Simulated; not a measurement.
How long does CCSD(T) take for C2H6BClS?

C2H6BClS (SMILES CCB(S)Cl) has 11 atoms, and is taken here as neutral and with spin multiplicity 1. A run at the CCSD(T)/def2-TZVPP level (261 basis functions) finished in 2.6 min, on 4 threads of an Arm Neoverse V1. Every run below took under five minutes.

Neighbour distances include: B–Cl 1.76 Å, B–S 1.79 Å, C–C 1.53 Å, B–C 1.56 Å. Single points, run with an electronic-structure code. Each one ran with 4 threads of an Arm Neoverse V1.

Method     Basis                       Energy (hartree)  Correlation energy (hartree)  HOMO–LUMO gap (eV)  Dipole (D)  Wall time  Notes
LDA        def2-TZVPP (261 functions)  −959.31211        –                             4.93                –           1.4 s
BLYP-D4    def2-TZVPP (261 functions)  −963.16089        –                             5.04                –           2.3 s
B97M-V     def2-TZVPP (261 functions)  −963.01017        –                             5.78                –           11 s
r²SCAN-D4  def2-TZVPP (261 functions)  −963.09077        –                             5.61                2.09        5.5 s      also forces
HSE06-D4   def2-TZVPP (261 functions)  −962.77401        –                             6.38                –           3.8 s
LC-ωPBE    def2-TZVPP (261 functions)  −962.90269        –                             12.13               –           2.9 s
PBE0-D4    def2-TZVPP (261 functions)  −962.79664        –                             7.17                –           3.6 s
PBE-QIDH   def2-TZVPP (261 functions)  −962.60655        –                             –                   –           6.0 s      13 frozen orbitals
MP2        def2-QZVPP (491 functions)  −961.99956        −0.88180                      –                   –           23 s       13 frozen orbitals
RPA@PBE    def2-TZVPP (261 functions)  −962.41904        −1.38368                      –                   –           5.5 s      13 frozen orbitals
CCSD(T)    def2-TZVPP (261 functions)  −962.00614        −0.91678                      –                   –           2.6 min    13 frozen orbitals

With matching settings and hardware, PBE-QIDH/def2-TZVPP took about 4.1 times as long as LDA/def2-TZVPP, RPA@PBE/def2-TZVPP about 3.8 times and CCSD(T)/def2-TZVPP about 110 times. No ratio to LDA/def2-TZVPP is drawn for r²SCAN-D4/def2-TZVPP or MP2/def2-QZVPP, since the runs differ in settings.

The CCSD(T)/def2-TZVPP run was launched with:
    dft run in.yaml --threads 4 --pin off --events-out ev --progress --plain --max-ram 10444MiB

Times are wall-clock times, each measured once on a host shared with other jobs, which makes it rough. The times of the program are those of a development build of December 2026. Unless noted, its times include a search for a lower state from other starts. The results hold for the settings shown, and need not be converged.
